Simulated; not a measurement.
# What PBE and r²SCAN cost for InGaSeS4

The system is a crystal of composition InGaSeS4. A run at the r²SCAN level (7 atoms, 12×12×2 k mesh) took 75 s, on 1 thread of an Arm Neoverse V1. Every run below took under five minutes.

Cell: 7 atoms, space group P3m1, edges of 3.807, 3.807 and 15.904 Å, angles of 90°, 90° and 120°, 28.51 Å³ per atom. Single points with forces and stress, computed with an electronic-structure code. Settings: no spin polarisation. Hardware for each run: 1 thread of an Arm Neoverse V1.

| Method | Basis | k mesh | Gap (eV) | Pressure (GPa) | Largest force (eV/Å) | Wall time |
| --- | --- | --- | --- | --- | --- | --- |
| PBE | PAW, 420 eV | 6×6×2 | none | 0.1 | 0.007 | 11 s |
| r²SCAN | PAW, 500 eV | 12×12×2 | none | −1.7 | 0.403 | 75 s |

No cost ratio is given, since the runs differ in settings.

The r²SCAN run was launched with `dft run input.yaml --threads 1 --pin off --max-ram 2560MiB --backend cpu --events-out ev --progress --plain --runs-dir out`.

Each time is the wall time of a single run on a host shared with other jobs, which makes it rough. The times of the program are those of a development build of December 2026. The results hold for the settings shown, and need not be converged.
